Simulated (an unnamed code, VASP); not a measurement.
# What r²SCAN cost for K2NaCl3

The system is a crystal of composition K2NaCl3. A relaxation of cell and atoms at the r²SCAN+rVV10 level (6 atoms, 4×4×4 k mesh) needed 48 min in VASP, with 1 MPI rank on an AMD EPYC (Zen 5).

Starting cell: 6 atoms, space group R-3m, edges of 5.662 Å, angles of 81.7°, 29.38 Å³ per atom. Relaxation of cell and atoms, computed with VASP 6.6.1. Settings: plane waves to 550 eV with PAW (Cl, K_sv, Na_pv); a 4×4×4 k mesh; no spin polarisation. r²SCAN+rVV10 took 48 min with 1 MPI rank on an AMD EPYC (Zen 5). Result: relaxed volume 28.13 Å³/atom, gap 4.59 eV.

The time of r²SCAN+rVV10 includes a first relaxation with PBE, which took 5.1 min.

Starting cell: 6 atoms, space group R-3m, edges of 5.994 Å, angles of 64.5°, 27.87 Å³ per atom. Relaxation of cell and atoms, run with the unnamed code. Further output: fields on a grid. Settings: plane waves to 420 eV with PAW; a 4×4×4 k mesh; no spin polarisation. PBEsol result: relaxed volume 29.38 Å³/atom, gap 3.92 eV.

Each step of the r²SCAN+rVV10 run was launched with `mpirun -np 1 vasp_std > vasp.out`.

Each time is the wall time of a single run on a host shared with other jobs, which makes it rough. The unnamed code was a development build of December 2026. Gaps are read on the k mesh, which can miss the band edges. Results belong to these settings; their convergence is not shown here.
